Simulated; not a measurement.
# Timings for Mg3ZrN3: PBE and r²SCAN

The system is a crystal of composition Mg3ZrN3. A run at the r²SCAN level (7 atoms, 8×8×8 k mesh) took 15 s, on 1 thread of an Intel Xeon Platinum 8375C (Ice Lake). Every run below took under a minute.

Cell: 7 atoms, space group Pm-3m, edges of 4.464 Å, angles of 90°, 12.71 Å³ per atom. Single points with forces and stress, computed with an electronic-structure code. Settings: no spin polarisation. Each run used 1 thread of an Intel Xeon Platinum 8375C (Ice Lake).

| Method | Basis | k mesh | Gap (eV) | Pressure (GPa) | Wall time |
| --- | --- | --- | --- | --- | --- |
| PBE | PAW, 420 eV | 6×6×6 | none | −0.1 | 4.3 s |
| r²SCAN | PAW, 500 eV | 8×8×8 | none | −2.5 | 15 s |

No ratio is drawn from the two times, since the runs differ in settings.

The r²SCAN run was launched with `dft run input.yaml --threads 1 --pin off --max-ram 2560MiB --backend cpu --events-out ev --progress --plain --runs-dir out`.

Times are wall-clock times, each measured once on a shared host, where other jobs can slow it. The times of the program are those of a development build of December 2026. Results belong to these settings; their convergence is not shown here.
